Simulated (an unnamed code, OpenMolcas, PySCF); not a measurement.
# AlHOCl2: results and run times by method

AlHOCl2 has 5 atoms, and is taken here as neutral and with spin multiplicity 1. A run at the CCSD(T)/def2-TZVPP level (171 basis functions) finished in 8.0 s in the unnamed code, on 8 threads of a virtual AMD Turin.

Neighbour distances: Al–Cl 2.07 to 2.08 Å, Al–O 1.68 Å, O–H 0.96 Å. The geometry need not be a minimum. Single points, run with the unnamed code. Each one ran with 8 threads of a virtual AMD Turin.

| Method | Basis | Energy (hartree) | Correlation energy (hartree) | HOMO–LUMO gap (eV) | Wall time | Notes |
| --- | --- | --- | --- | --- | --- | --- |
| LDA | def2-TZVPP (171 functions) | −1234.36887 | – | – | 0.86 s |  |
| PBE-D4 | def2-TZVPP (171 functions) | −1238.34155 | – | – | 1.1 s |  |
| B97M-V | def2-TZVPP (171 functions) | −1238.61342 | – | – | 2.1 s |  |
| r²SCAN-D4 | def2-TZVPP (171 functions) | −1238.81351 | – | – | 1.5 s |  |
| B3LYP-D4 | def2-TZVPP (171 functions) | −1238.99062 | – | – | 1.4 s |  |
| PBE0-D4 | def2-TZVPP (171 functions) | −1238.43853 | – | 8.34 | 1.4 s |  |
| ωB97M-V | def2-TZVPP (171 functions) | −1238.85585 | – | – | 2.4 s |  |
| PBE-QIDH | def2-TZVPP (171 functions) | −1238.17549 | – | – | 1.9 s | 16 frozen orbitals |
| MP2 | def2-QZVPP (297 functions) | −1237.43653 | −0.75114 | – | 3.7 s | 16 frozen orbitals |
| RPA@PBE | def2-TZVPP (171 functions) | −1237.69402 | −1.09114 | – | 1.7 s | 16 frozen orbitals |
| CCSD(T) | def2-TZVPP (171 functions) | −1237.39670 | −0.74766 | – | 8.0 s | 16 frozen orbitals |

With matching settings and hardware, PBE-QIDH/def2-TZVPP took about 1.8 times as long as PBE-D4/def2-TZVPP, RPA@PBE/def2-TZVPP about 1.6 times and CCSD(T)/def2-TZVPP about 7.5 times. No ratio to PBE-D4/def2-TZVPP is drawn for B3LYP-D4/def2-TZVPP or MP2/def2-QZVPP, because of different settings or possibly different loads on the hosts.

Another geometry was used too. Neighbour distances: Al–Cl 2.03 Å, Al–O 1.64 Å, O–H 0.94 Å. Single points, run with OpenMolcas 26.06. Each run used 1 thread of an Arm Neoverse V1.

| Method | Basis | Energy (hartree) | Correlation energy (hartree) | HOMO–LUMO gap (eV) | Dipole (D) | Notes |
| --- | --- | --- | --- | --- | --- | --- |
| BLYP | def2-SVP (73 functions) | −1238.39334 | – | 5.85 | 1.96 | also forces |
| HF | def2-SVP (73 functions) | −1236.14370 | – | 14.89 | 2.07 | also forces |
| PBE0 | def2-SVP (73 functions) | −1237.92602 | – | 8.42 | 2.04 | also forces |
| B2PLYP | 6-311+G** (118 functions) | −1238.43168 | – | – | – | 16 frozen orbitals |
| CCSD | pcseg-1 (73 functions) | −1236.98642 | −0.52640 | – | – | 16 frozen orbitals |

With matching settings and hardware, PBE0/def2-SVP took about as long as BLYP/def2-SVP. No ratio to BLYP/def2-SVP is drawn for B2PLYP/6-311+G** or CCSD/pcseg-1, since the runs differ in settings.

Neighbour distances: Al–Cl 2.07 to 2.08 Å, Al–O 1.68 Å, O–H 0.96 Å. Single points, run with PySCF 2.14.0. Settings: def2-TZVPP (171 functions); density fitting. Each one ran with 2 threads of an Intel Xeon Platinum 8488C (Sapphire Rapids).

| Method | Energy (hartree) | Correlation energy (hartree) | HOMO–LUMO gap (eV) | Dipole (D) | Notes |
| --- | --- | --- | --- | --- | --- |
| PBE-D4 | −1238.34160 | – | 6.03 | 1.59 |  |
| r²SCAN-D4 | −1238.81369 | – | 6.88 | 1.65 |  |
| PBE0-D4 | −1238.43855 | – | 8.34 | 1.63 |  |
| B2PLYP | −1238.51457 | – | – | – | 16 frozen orbitals |
| MP2 | −1237.33392 | −0.68498 | – | – | 16 frozen orbitals |
| CCSD(T) | −1237.39769 | −0.74875 | – | – | 16 frozen orbitals |

MP2 gives 91 % of the correlation energy of CCSD(T).

Neighbour distances at the start: Al–Cl 2.23 Å, Al–O 1.78 Å, O–H 1.01 Å. Geometry optimisations, computed with the unnamed code.

| Method | Basis | Energy (hartree) | Dipole (D) | Wall time | Hardware |
| --- | --- | --- | --- | --- | --- |
| PBE-D4 | def2-SVP (73 functions) | −1237.83370 | 1.87 | 7.2 s | 1 thread, Intel Xeon 6975P-C (Granite Rapids) |
| r²SCAN | 6-31G (50 functions) | −1238.59048 | 3.37 | 47 s | 1 thread, Arm Neoverse V1 |
| PBE0 | 6-31G (50 functions) | −1238.21204 | 3.29 | 28 s | 1 thread, Arm Neoverse V1 |

No ratio to PBE-D4/def2-SVP is drawn for r²SCAN/6-31G or PBE0/6-31G, since the runs differ in hardware and settings.

The CCSD(T)/def2-TZVPP (unnamed code) run was launched with `dft run in.yaml --threads 8 --pin off --events-out ev --progress --plain --max-ram 19148MiB`.

Times are wall-clock times, each measured once on a shared host, where other jobs can slow it. The times of the unnamed code are those of a development build of December 2026. Unless noted, its times include a search for a lower state from other starts. The results hold for the settings shown, and need not be converged.
